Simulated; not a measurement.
# How long does CCSD(T) take for Li2F?

Li2F has 3 atoms, and is taken here with a charge of +1 and with spin multiplicity 1. A run at the CCSD(T)/def2-TZVPP level (69 basis functions) took 0.30 s, on 4 threads of an Arm Neoverse V2, building on an earlier run.

Neighbour distances: Li–F 1.67 Å, Li–Li 2.76 Å. Single points, run with an electronic-structure code. Each run used 4 threads of an Arm Neoverse V2.

| Method | Basis | Energy (hartree) | Correlation energy (hartree) | HOMO–LUMO gap (eV) | Wall time | Notes |
| --- | --- | --- | --- | --- | --- | --- |
| PBE-D4 | def2-TZVP (59 functions) | −114.69285 | – | 6.85 | 0.20 s | no search from other starts; started from an earlier run |
| r²SCAN-D4 | def2-TZVP (59 functions) | −114.78613 | – | 8.11 | 0.50 s | no search from other starts; started from an earlier run |
| PBE0-D4 | def2-TZVP (59 functions) | −114.70093 | – | 9.43 | 0.20 s |  |
| CCSD(T) | def2-TZVPP (69 functions) | −114.66099 | −0.34834 | – | 0.30 s | 1 frozen orbital; no search from other starts; started from an earlier run |

No ratio to PBE-D4/def2-TZVP is drawn for r²SCAN-D4/def2-TZVP, PBE0-D4/def2-TZVP or CCSD(T)/def2-TZVPP, because of different settings or a start from an earlier run.

The CCSD(T)/def2-TZVPP run was launched with `dft run in.yaml --threads 4 --pin off --events-out ev --progress --plain --max-ram 3916MiB`.

Each time is the wall time of a single run on a shared host, where other jobs can slow it. The times of the program are those of a development build of December 2026. Unless noted, its times include a search for a lower state from other starts. Results belong to these settings; their convergence is not shown here.
